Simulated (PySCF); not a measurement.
# The cost of calculations on C8H5N3

C8H5N3 (SMILES C=C(C#N)CC(C#N)=CC#N) has 16 atoms, and is taken here as neutral and with spin multiplicity 1. A TDDFT calculation at the B3LYP/def2-SVPD level (260 basis functions) needed 43 s in PySCF, on 1 thread of an AMD EPYC 7R13 (Zen 3). Every run below took under a minute.

Neighbour distances: C–N 1.16 Å, C–C 1.34 to 1.51 Å, C–H 1.09 to 1.10 Å. TDDFT calculation with polarisability, computed with PySCF 2.14.0 (with in-house routines). Settings: def2-SVPD (260 functions); density fitting; continuum solvent, chloroform. B3LYP (6 singlets) took 43 s on 1 thread of an AMD EPYC 7R13 (Zen 3). Result: lowest singlet excitation 4.31 eV, HOMO–LUMO gap 5.04 eV.

The geometry is the same as above. NMR calculation with field gradients, computed with PySCF 2.14.0 (with in-house routines). Settings: pcSseg-1 (212 functions); density fitting; continuum solvent, chloroform. PBE0 took 36 s on 1 thread of an AMD EPYC 7R13 (Zen 3). Result: mean C shielding 65.2 ppm, mean H shielding 25.88 ppm, HOMO–LUMO gap 5.46 eV.

Each time is the wall time of a single run on a host shared with other jobs, which makes it rough. Results belong to these settings; their convergence is not shown here.
